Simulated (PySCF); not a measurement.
# How long does PBE0 take for CH4CuO3S?

CH4CuO3S has 10 atoms, and is taken here with a charge of +1 and with spin multiplicity 1. A run at the PBE0-D3(BJ)/def2-TZVP level (230 basis functions) needed 7.6 s in PySCF, on 1 thread of an AMD EPYC 9R45 (Zen 5). Every run below took under a minute.

Neighbour distances include: Cu–O 1.91 Å, S–O 1.44 to 1.59 Å, C–S 1.75 Å, O–H 0.97 Å. Single points, run with PySCF 2.14.0 (with in-house routines). Settings: def2-TZVP (230 functions); density fitting. Each run used 1 thread of an AMD EPYC 9R45 (Zen 5).

| Method | Energy (hartree) | HOMO–LUMO gap (eV) | Wall time |
| --- | --- | --- | --- |
| B97-2 | −2305.11268 | 5.26 | 7.7 s |
| CAM-B3LYP-D3(BJ) | −2304.80821 | 8.06 | 9.9 s |
| PBE0-D3(BJ) | −2304.12441 | 5.57 | 7.6 s |

Each time is the wall time of a single run on a shared host, where other jobs can slow it. The results hold for the settings shown, and need not be converged.
